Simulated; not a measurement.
# Na2Te: results and run times by method

The system is a crystal of composition Na2Te. A relaxation of cell and atoms at the r²SCAN level (3 atoms, 12×12×12 k mesh) needed 11 min, on 1 thread of a virtual AMD Turin (Zen 5).

Starting cell: 3 atoms, space group R-3m, edges of 6.853 Å, angles of 36°, 33.20 Å³ per atom. Relaxations of cell and atoms, computed with an electronic-structure code. Settings: a 12×12×12 k mesh; no spin polarisation.

| Method | Basis | Relaxed volume (Å³/atom) | Gap (eV) | Wall time | Hardware |
| --- | --- | --- | --- | --- | --- |
| PBE | PAW, 420 eV | 32.82 | 2.03 | 5.1 min | 1 thread, Arm Neoverse V1 |
| r²SCAN | PAW, 500 eV | 32.14 | 2.67 | 11 min | 1 thread, virtual AMD Turin (Zen 5) |

No cost ratio is given, since the runs differ in hardware and settings.

The r²SCAN run was launched with `dft run input.yaml --threads 1 --pin off --max-ram 3072MiB --backend cpu --events-out ev --progress --plain --runs-dir out`.

Each time is the wall time of a single run on a shared host, where other jobs can slow it. The times of the program are those of a development build of December 2026. Gaps are read on the k mesh, which can miss the band edges. The results hold for the settings shown, and need not be converged.
